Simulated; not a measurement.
# Sn9H15 at 3 levels of theory: results, times and hardware

Sn9H15 has 24 atoms, and is taken here with a charge of −1 and with spin multiplicity 1. A run at the PBE0-D3(BJ)/def2-mTZVPP level (399 basis functions) needed 14 s, on one NVIDIA H100 GPU and 2 threads of an AMD EPYC 7R13 (Zen 3). Every run below took under a minute.

Neighbour distances: Sn–Sn 2.81 to 2.84 Å, Sn–H 1.73 to 1.75 Å. Single points, computed with an electronic-structure code. Settings: no search from other starts; core potential. Each one ran with one NVIDIA H100 GPU and 2 threads of an AMD EPYC 7R13 (Zen 3).

| Method | Basis | Energy (hartree) | HOMO–LUMO gap (eV) | Wall time | Notes |
| --- | --- | --- | --- | --- | --- |
| PBE-D4 | def2-TZVP (540 functions) | −1937.92134 | 1.71 | 14 s | density fitting; started from an earlier run |
| B97M-V | def2-TZVP (540 functions) | −1937.94133 | 1.96 | 17 s | density fitting; started from an earlier run |
| PBE0-D3(BJ) | def2-mTZVPP (399 functions) | −1937.99487 | – | 14 s |  |

No ratio to PBE-D4/def2-TZVP is drawn for B97M-V/def2-TZVP or PBE0-D3(BJ)/def2-mTZVPP, because of different settings or a start from an earlier run. A busy host probably lengthened the run of PBE-D4/def2-TZVP.

The PBE0-D3(BJ)/def2-mTZVPP run was launched with `dft run in.yaml --threads 2 --pin off --events-out ev --progress --plain --max-ram 32768MiB --backend cuda --devices 0, --max-vram 18GiB`.

Times are wall-clock times, each measured once on a host shared with other jobs, which makes it rough. Other jobs may have used the GPU too. The program was a development build of December 2026, and later builds may differ in speed. Results belong to these settings; their convergence is not shown here.
